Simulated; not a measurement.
# ScBiO3 at 2 levels of theory: results, times and hardware

The system is a crystal of composition ScBiO3. A run at the r²SCAN level (20 atoms, 4×3×5 k mesh) needed 2.0 min, on 1 thread of an Arm Neoverse V1. Every run below took under five minutes.

Cell: 20 atoms, space group Pnma, edges of 5.910, 8.104 and 5.601 Å, angles of 90°, 13.41 Å³ per atom. Single points with forces, stress and populations, computed with an electronic-structure code. Settings: no spin polarisation.

| Method | Basis | k mesh | Gap (eV) | Pressure (GPa) | Largest force (eV/Å) | Wall time | Hardware | Notes |
| --- | --- | --- | --- | --- | --- | --- | --- | --- |
| PBE | PAW, 420 eV | 6×4×6 | 2.74 | −0.5 | 0.121 | 30 s | 4 threads, Intel Xeon Platinum 8488C (Sapphire Rapids) |  |
| r²SCAN | PAW, 500 eV | 4×3×5 | 3.15 | −4.3 | 0.269 | 2.0 min | 1 thread, Arm Neoverse V1 | also field gradients |

No cost ratio is given, since the runs differ in hardware and settings.

The r²SCAN run was launched with `dft run input.yaml --threads 1 --pin off --max-ram 2560MiB --backend cpu --events-out ev --progress --plain --runs-dir out`.

Times are wall-clock times, each measured once on a host shared with other jobs, which makes it rough. The times of the program are those of a development build of December 2026. Gaps are read on the k mesh, which can miss the band edges. The results hold for the settings shown, and need not be converged.
